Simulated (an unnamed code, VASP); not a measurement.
Timings for Ge2SiN4: PBE, HSE06 and more

The system is a crystal of composition Ge2SiN4. A run at the HSE06 level (14 atoms, 2×6×2 k mesh) finished in 3.2 min in the unnamed code, on one NVIDIA H100 GPU and 2 threads of an AMD EPYC 7R13 (Zen 3).

Cell: 14 atoms, space group Pm, edges of 7.914, 3.021 and 7.898 Å, angles of 90°, 120.2° and 90°, 11.66 Å³ per atom. Single points with forces, stress and bands on a path, computed with the unnamed code. Settings: no spin polarisation. Each one ran with one NVIDIA H100 GPU and 2 threads of an AMD EPYC 7R13 (Zen 3).

Method  Basis        k mesh  Gap (eV)  Pressure (GPa)  Largest force (eV/Å)  Wall time  Notes
PBE     PAW, 420 eV  4×8×4   3.00      6.2             0.155                 63 s
r²SCAN  PAW, 500 eV  4×8×4   3.50      0.0             0.003                 39 s
HSE06   PAW, 420 eV  2×6×2   4.53      −0.6            0.066                 3.2 min    also fields on a grid
PBE0    PAW, 420 eV  2×6×2   5.27      −0.8            0.068                 3.2 min

No ratio to PBE is drawn for r²SCAN, HSE06 or PBE0, since the runs differ in settings. A busy host probably lengthened the runs of PBE and r²SCAN.

Starting cell: 14 atoms, space group Pm, edges of 7.990, 3.050 and 7.973 Å, angles of 90°, 120.1° and 90°, 12.00 Å³ per atom. Relaxation of cell and atoms, run with the unnamed code. Settings: plane waves to 500 eV with PAW; a 4×8×4 k mesh; no spin polarisation. r²SCAN took 2.0 min on one NVIDIA H100 GPU and 2 threads of an AMD EPYC 7R13 (Zen 3). Result: relaxed volume 11.66 Å³/atom, gap 3.50 eV.

Another cell: 14 atoms, space group Pm, edges of 7.900, 3.020 and 7.893 Å, angles of 90°, 120° and 90°, 11.65 Å³ per atom. Single points with forces and stress, run with VASP 6.6.1. Settings: plane waves to 520 eV with PAW (Ge_d, N, Si); no spin polarisation.

Method  k mesh  Gap (eV)  Pressure (GPa)  Largest force (eV/Å)  Hardware                                                 Notes
PBE     4×8×4   2.94      5.7             0.130                 1 MPI rank, Intel Xeon Platinum 8481C (Sapphire Rapids)  also fields on a grid
r²SCAN  4×8×4   3.42      0.4             0.069                 1 MPI rank, AMD EPYC (Zen 3)
PBE0    2×6×2   5.25      −1.5            0.089                 8 MPI ranks, Intel Xeon 6975P-C (Granite Rapids)         PRECFOCK = Fast

The gap is 0.48 eV wider with r²SCAN than with PBE.

Each step of the PBE0 (VASP) run was launched with:
    mpirun -np 8 vasp_std > vasp.out

Each time is the wall time of a single run on a shared host, where other jobs can slow it. Other jobs may have used the GPU too. The unnamed code was a development build of December 2026, and later builds may differ in speed. Gaps are read on the k mesh, which can miss the band edges. The results hold for the settings shown, and need not be converged.
